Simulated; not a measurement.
# The cost of calculations on C4H9ClSi

C4H9ClSi (SMILES Cl[SiH]1CCCC1) has 15 atoms, and is taken here as neutral and with spin multiplicity 3, which need not be its ground state. A run at the PBE0/def2-SVPD level (203 basis functions) needed 22 s, on 4 threads of an Arm Neoverse V2.

Neighbour distances include: Si–Cl 2.09 Å, Si–C 1.89 Å, C–C 1.54 to 1.55 Å, Si–H 1.49 Å. Single point, computed with an electronic-structure code. Settings: def2-SVPD (203 functions); unrestricted. PBE0 took 22 s on 4 threads of an Arm Neoverse V2. Result: energy −906.56158 hartree.

Another geometry was used too. Neighbour distances include: Si–Cl 2.02 Å, Si–C 1.91 Å, C–C 1.53 Å, Si–H 1.46 Å. Single point, computed with an electronic-structure code. Settings: def2-SVP (137 functions); unrestricted; no search from other starts. r²SCAN-D4 took 4.8 s on 4 threads of an Arm Neoverse V2. Result: energy −906.84454 hartree.

The PBE0/def2-SVPD run was launched with `dft run input.yaml --threads 4 --pin off --max-ram 7830MiB --events-out events.jsonl --progress --plain --runs-dir runs`.

Each time is the wall time of a single run on a host shared with other jobs, which makes it rough. The times of the program are those of a development build of December 2026. Unless noted, its times include a search for a lower state from other starts. The results hold for the settings shown, and need not be converged.
